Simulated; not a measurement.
# The cost of calculations on CHFISi

CHFISi has 5 atoms, and is taken here with a charge of +1 and with spin multiplicity 1. A run at the CCSD(T)/def2-TZVPP level (168 basis functions) took 83 s, on 2 threads of an Arm Neoverse V2.

Neighbour distances: C–I 1.91 Å, Si–F 2.09 Å, Si–C 1.76 Å, F–H 0.94 Å. Single points, run with an electronic-structure code. Settings: def2-TZVPP (168 functions); core potential. Each run used 2 threads of an Arm Neoverse V2.

| Method | Energy (hartree) | Correlation energy (hartree) | HOMO–LUMO gap (eV) | Wall time | Notes |
| --- | --- | --- | --- | --- | --- |
| PBE-D4 | −725.10292 | – | – | 3.0 s |  |
| r²SCAN-D4 | −725.41317 | – | – | 6.0 s |  |
| B3LYP-D4 | −725.51458 | – | – | 4.0 s |  |
| PBE0-D4 | −725.13906 | – | 1.90 | 3.7 s |  |
| ωB97M-V | −725.31902 | – | – | 26 s |  |
| CCSD(T) | −724.14526 | −1.01453 | – | 83 s | 11 frozen orbitals |

With matching settings and hardware, r²SCAN-D4 took about 2.0 times as long as PBE-D4, ωB97M-V about 8.6 times and CCSD(T) about 28 times.

The CCSD(T) run was launched with `dft run in.yaml --threads 2 --pin off --events-out ev --progress --plain --max-ram 4352MiB`.

Each time is the wall time of a single run on a host shared with other jobs, which makes it rough. The program was a development build of December 2026, and later builds may differ in speed. Unless noted, its times include a search for a lower state from other starts. The results hold for the settings shown, and need not be converged.
